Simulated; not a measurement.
# How long does CCSD(T) take for C2H9GeNSi?

C2H9GeNSi (SMILES C=[CH][GeH2][SiH2]N) has 14 atoms, and is taken here as neutral and with spin multiplicity 1. A run at the CCSD(T)/def2-SVP level (137 basis functions) took 73 s, on 2 threads of an AMD EPYC (Zen 3).

Neighbour distances include: Ge–Si 2.39 Å, Ge–C 1.96 Å, Si–N 1.76 Å, C–C 1.35 Å. Single points, run with an electronic-structure code. Each one ran with 2 threads of an AMD EPYC (Zen 3).

| Method | Basis | Energy (hartree) | Correlation energy (hartree) | Wall time | Notes |
| --- | --- | --- | --- | --- | --- |
| MP2 | def2-TZVPP (309 functions) | −2500.71752 | −0.93085 | 36 s | 17 frozen orbitals |
| CCSD(T) | def2-SVP (137 functions) | −2500.12280 | −0.85912 | 73 s | 17 frozen orbitals |

No ratio is drawn from the two times, since the runs differ in settings.

Another geometry was used too. Neighbour distances include: Ge–Si 2.34 Å, Ge–C 1.95 Å, Si–N 1.72 Å, C–C 1.32 Å. Single point, computed with an electronic-structure code. Settings: def2-SVP (137 functions); no search from other starts. r²SCAN-D4 took 6.9 s on 2 threads of an AMD EPYC (Zen 3). Result: energy −2502.29385 hartree, HOMO–LUMO gap 5.36 eV.

The CCSD(T)/def2-SVP run was launched with `dft run input.yaml --threads 2 --pin off --max-ram 5220MiB --events-out events.jsonl --progress --plain --runs-dir runs`.

Each time is the wall time of a single run on a host shared with other jobs, which makes it rough. The times of the program are those of a development build of December 2026. Unless noted, its times include a search for a lower state from other starts. The results hold for the settings shown, and need not be converged.
